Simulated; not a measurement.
# Timings for C5H9GaO: HF and r²SCAN

C5H9GaO (SMILES C#C[CH2][Ga]([CH3])[O]C) has 16 atoms, and is taken here as neutral and with spin multiplicity 1. A run at the r²SCAN-D4/def2-SVP level (161 basis functions) took 7.5 s, on 2 threads of an Intel Xeon at 2.5 GHz (Skylake/Cascade Lake). Every run below took under ten seconds.

Neighbour distances include: Ga–O 1.73 Å, Ga–C 2.05 to 2.10 Å, C–O 1.41 Å, C–C 1.20 to 1.44 Å. Single points, run with an electronic-structure code. Each one ran with 2 threads of an Intel Xeon at 2.5 GHz (Skylake/Cascade Lake).
- r²SCAN-D4 (def2-SVP, 161 functions; no search from other starts): 7.5 s; energy −2195.34745 hartree, HOMO–LUMO gap 4.69 eV
- HF (STO-3G, 57 functions): 1.5 s; energy −2166.91125 hartree

No cost ratio is given, since the runs differ in settings.

The r²SCAN-D4/def2-SVP run was launched with `dft run input.yaml --threads 2 --pin off --max-ram 5220MiB --events-out events.jsonl --progress --plain --runs-dir runs`.

Each time is the wall time of a single run on a host shared with other jobs, which makes it rough. The times of the program are those of a development build of December 2026. Unless noted, its times include a search for a lower state from other starts. The results hold for the settings shown, and need not be converged.
